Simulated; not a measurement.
# The cost of calculations on BSiH5S2O

BSiH5S2O (SMILES [SiH3]OB(S)S) has 10 atoms, and is taken here as neutral and with spin multiplicity 1. A run at the CCSD(T)/def2-TZVPP level (258 basis functions) needed 3.0 min, on 4 threads of an Arm Neoverse V1. Every run below took under five minutes.

Neighbour distances include: Si–O 1.65 Å, B–S 1.82 Å, B–O 1.35 Å, S–H 1.34 Å. Single points, run with an electronic-structure code. Each one ran with 4 threads of an Arm Neoverse V1.

| Method | Basis | Energy (hartree) | Correlation energy (hartree) | HOMO–LUMO gap (eV) | Dipole (D) | Wall time | Notes |
| --- | --- | --- | --- | --- | --- | --- | --- |
| LDA | def2-TZVPP (258 functions) | −1184.43018 | – | 4.96 | – | 1.6 s |  |
| revPBE-D4 | def2-TZVPP (258 functions) | −1188.96014 | – | 5.19 | – | 2.7 s |  |
| B97M-V | def2-TZVPP (258 functions) | −1188.89339 | – | 5.65 | – | 11 s |  |
| r²SCAN-D4 | def2-TZVPP (258 functions) | −1189.04654 | – | 5.79 | 2.43 | 7.0 s | also forces |
| HF | def2-TZVPP (258 functions) | −1186.68584 | – | – | 2.59 | 4.6 s | also forces |
| HSE06-D4 | def2-TZVPP (258 functions) | −1188.63962 | – | 6.40 | – | 4.7 s |  |
| PBE0-D4 | def2-TZVPP (258 functions) | −1188.66689 | – | 7.17 | – | 4.2 s |  |
| r²SCANh-D4 | def2-TZVPP (258 functions) | −1189.03664 | – | 6.53 | – | 7.5 s |  |
| PBE-QIDH | def2-TZVPP (258 functions) | −1188.39194 | – | – | – | 7.0 s | 17 frozen orbitals |
| MP2 | def2-QZVPP (474 functions) | −1187.59801 | −0.87560 | – | – | 26 s | 17 frozen orbitals |
| RPA@PBE | def2-TZVPP (258 functions) | −1187.99411 | −1.37718 | – | – | 6.5 s | 17 frozen orbitals |
| CCSD(T) | def2-TZVPP (258 functions) | −1187.58987 | −0.90402 | – | – | 3.0 min | 17 frozen orbitals |

With matching settings and hardware, PBE-QIDH/def2-TZVPP took about 4.5 times as long as LDA/def2-TZVPP, RPA@PBE/def2-TZVPP about 4.2 times and CCSD(T)/def2-TZVPP about 110 times. No ratio to LDA/def2-TZVPP is drawn for r²SCAN-D4/def2-TZVPP or MP2/def2-QZVPP, since the runs differ in settings.

Another geometry was used too. Neighbour distances include: Si–O 1.65 Å, B–S 1.81 to 1.82 Å, B–O 1.35 Å, S–H 1.34 Å. Single points, computed with an electronic-structure code.

| Method | Basis | Energy (hartree) | Correlation energy (hartree) | HOMO–LUMO gap (eV) | Dipole (D) | Wall time | Hardware | Notes |
| --- | --- | --- | --- | --- | --- | --- | --- | --- |
| PBE-D4 | def2-TZVPP (258 functions) | −1188.56568 | – | 5.09 | 0.92 | 6.0 s | 2 threads, AMD EPYC 7R13 (Zen 3) | also forces |
| MP2 | def2-QZVPP (474 functions) | −1187.59961 | −0.87518 | – | – | 5.5 s | 1 × NVIDIA H100 + 2 threads, AMD EPYC 7R13 (Zen 3) | 17 frozen orbitals |
| CCSD(T) | def2-TZVPP (258 functions) | −1187.59147 | −0.90356 | – | – | 6.0 s | 1 × NVIDIA H100 + 2 threads, AMD EPYC 7R13 (Zen 3) | 17 frozen orbitals |

No ratio to PBE-D4/def2-TZVPP is drawn for MP2/def2-QZVPP or CCSD(T)/def2-TZVPP, since the runs differ in hardware and settings.

Neighbour distances at the start include: Si–O 1.63 Å, B–S 1.82 Å, B–O 1.31 Å, S–H 1.33 Å. Geometry optimisation, computed with an electronic-structure code. Settings: def2-TZVP (203 functions). PBE0-D4 took 23 s on one NVIDIA H100 GPU and 2 threads of an AMD EPYC 7R13 (Zen 3). Result: energy −1188.66663 hartree, dipole 0.95 D.

The CCSD(T)/def2-TZVPP (CPU) run was launched with `dft run in.yaml --threads 4 --pin off --events-out ev --progress --plain --max-ram 10444MiB`.

Times are wall-clock times, each measured once on a shared host, where other jobs can slow it. Other jobs may have used the GPU too. The times of the program are those of a development build of December 2026. Unless noted, its times include a search for a lower state from other starts. Results belong to these settings; their convergence is not shown here.
